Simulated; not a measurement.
# How long does CCSD(T) take for CH3BClN?

CH3BClN has 7 atoms, and is taken here as neutral and with spin multiplicity 1. A run at the CCSD(T)/def2-TZVPP level (177 basis functions) took 21 s, on 4 threads of an Arm Neoverse V1. Every run below took under a minute.

Neighbour distances: B–Cl 1.70 Å, C–N 1.40 Å, B–N 1.23 Å, C–H 1.09 Å. The geometry need not be a minimum. Single points, run with an electronic-structure code. Each one ran with 4 threads of an Arm Neoverse V1.

| Method | Basis | Energy (hartree) | Correlation energy (hartree) | HOMO–LUMO gap (eV) | Wall time | Notes |
| --- | --- | --- | --- | --- | --- | --- |
| LDA | def2-TZVPP (177 functions) | −577.23034 | – | – | 0.65 s |  |
| PBE-D4 | def2-TZVPP (177 functions) | −579.47015 | – | – | 1.0 s |  |
| B97M-V | def2-TZVPP (177 functions) | −579.69603 | – | – | 4.0 s |  |
| r²SCAN-D4 | def2-TZVPP (177 functions) | −579.70980 | – | – | 2.0 s |  |
| B3LYP-D4 | def2-TZVPP (177 functions) | −579.84361 | – | – | 1.4 s |  |
| PBE0-D4 | def2-TZVPP (177 functions) | −579.51643 | – | 8.26 | 1.4 s |  |
| ωB97M-V | def2-TZVPP (177 functions) | −579.73974 | – | – | 4.0 s |  |
| B2PLYP | def2-TZVPP (177 functions) | −579.58186 | – | – | 2.2 s | 8 frozen orbitals |
| MP2 | def2-QZVPP (331 functions) | −579.06871 | −0.70466 | – | 7.0 s | 8 frozen orbitals |
| RPA@PBE | def2-TZVPP (177 functions) | −579.36598 | −1.05963 | – | 2.2 s | 8 frozen orbitals |
| CCSD(T) | def2-TZVPP (177 functions) | −579.06111 | −0.71512 | – | 21 s | 8 frozen orbitals |

On like hardware and at like settings, B2PLYP/def2-TZVPP took about 2.2 times as long as PBE-D4/def2-TZVPP, RPA@PBE/def2-TZVPP about 2.2 times and CCSD(T)/def2-TZVPP about 21 times. No ratio to PBE-D4/def2-TZVPP is drawn for MP2/def2-QZVPP, since the runs differ in settings.

The CCSD(T)/def2-TZVPP run was launched with `dft run in.yaml --threads 4 --pin off --events-out ev --progress --plain --max-ram 9574MiB`.

Times are wall-clock times, each measured once on a host shared with other jobs, which makes it rough. The program was a development build of December 2026, and later builds may differ in speed. Unless noted, its times include a search for a lower state from other starts. Results belong to these settings; their convergence is not shown here.
